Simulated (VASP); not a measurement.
# HfNi3Tl2 at 2 levels of theory: results, times and hardware

The system is a crystal of composition HfNi3Tl2. A run at the r²SCAN level (6 atoms, 7×7×9 k mesh) finished in 28 min in VASP, with 1 MPI rank on an Intel Xeon.

Cell: 6 atoms, space group P6/mmm, edges of 5.759, 5.759 and 3.612 Å, angles of 90°, 90° and 60°, 17.29 Å³ per atom. Single point with forces and stress, run with VASP 6.6.1. Settings: plane waves to 660 eV with PAW (Hf_pv, Ni, Tl_d); a 7×7×9 k mesh; no spin polarisation. r²SCAN took 28 min with 1 MPI rank on an Intel Xeon. Result: no gap, pressure 5.0 GPa.

The time of r²SCAN includes a first step with PBE, which took 8.2 min.

Another cell: 6 atoms, space group P6/mmm, edges of 5.732, 5.732 and 3.595 Å, angles of 90°, 90° and 60°, 17.05 Å³ per atom. Single point with forces and stress, run with VASP 6.6.1. Settings: plane waves to 520 eV with PAW (Hf_pv, Ni, Tl_d); a 7×7×9 k mesh; no spin polarisation. PBE took 4.9 min with 1 MPI rank on an Intel Xeon Platinum 8559C (Emerald Rapids). Result: no gap, pressure 11.2 GPa.

Each step of the r²SCAN run was launched with `mpirun -np 1 vasp_std > vasp.out`.

Each time is the wall time of a single run on a host shared with other jobs, which makes it rough. The results hold for the settings shown, and need not be converged.
